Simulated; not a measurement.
# The cost of calculations on Zr2Zn

The system is a crystal of composition Zr2Zn. A relaxation of cell and atoms at the r²SCAN level (3 atoms, 20×20×20 k mesh) finished in 3.1 min, on 1 thread of an Intel Xeon 6975P-C (Granite Rapids).

Starting cell: 3 atoms, space group I4/mmm, edges of 6.128 Å, angles of 148.9°, 148.9° and 44.6°, 20.42 Å³ per atom. Relaxations of cell and atoms, run with an electronic-structure code. Settings: no spin polarisation.

| Method | Basis | k mesh | Relaxed volume (Å³/atom) | Gap (eV) | Wall time | Hardware |
| --- | --- | --- | --- | --- | --- | --- |
| PBE | PAW, 420 eV | 20×20×20 | 20.52 | none | 2.2 min | 1 thread, Intel Xeon Platinum 8488C (Sapphire Rapids) |
| PBEsol | PAW, 420 eV | 18×18×18 | 19.68 | none | 3.2 min | 1 thread, Arm Neoverse V2 |
| r²SCAN | PAW, 500 eV | 20×20×20 | 20.40 | none | 3.1 min | 1 thread, Intel Xeon 6975P-C (Granite Rapids) |

No ratio to PBE is drawn for r²SCAN, since the runs differ in hardware and settings.

The r²SCAN run was launched with `dft run input.yaml --threads 1 --pin off --max-ram 2560MiB --backend cpu --events-out ev --progress --plain --runs-dir out`.

Times are wall-clock times, each measured once on a shared host, where other jobs can slow it. The times of the program are those of a development build of December 2026. Results belong to these settings; their convergence is not shown here.
